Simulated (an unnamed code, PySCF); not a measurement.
# The cost of calculations on C4H12SSi

C4H12SSi (SMILES CC(C)CS[SiH3]) has 18 atoms, and is taken here as neutral and with spin multiplicity 1.

Neighbour distances include: Si–S 2.14 Å, C–S 1.84 Å, C–C 1.53 Å, Si–H 1.45 to 1.46 Å. Single points, computed with the unnamed code. Each one ran with 4 threads of an Arm Neoverse V1.
- r²SCAN-D4 (def2-SVP, 152 functions; no search from other starts): 2.3 s; energy −846.86418 hartree
- HF (STO-3G, 50 functions): 0.20 s; energy −835.43059 hartree

No ratio is drawn from the two times, since the runs differ in settings.

Another geometry was used too. Neighbour distances include: Si–S 2.14 Å, C–S 1.83 Å, C–C 1.52 to 1.53 Å, Si–H 1.45 to 1.46 Å. NMR calculation with field gradients and fields on a grid, run with PySCF 2.14.0 (with in-house routines). Settings: pcSseg-1 (176 functions); density fitting; PBE0. Result: mean C shielding 153.0 ppm, mean H shielding 29.52 ppm, HOMO–LUMO gap 7.03 eV.

The r²SCAN-D4/def2-SVP run was launched with `dft run input.yaml --threads 4 --pin off --max-ram 7830MiB --events-out events.jsonl --progress --plain --runs-dir runs`.

Times are wall-clock times, each measured once on a shared host, where other jobs can slow it. The times of the unnamed code are those of a development build of December 2026. Unless noted, its times include a search for a lower state from other starts. The results hold for the settings shown, and need not be converged.
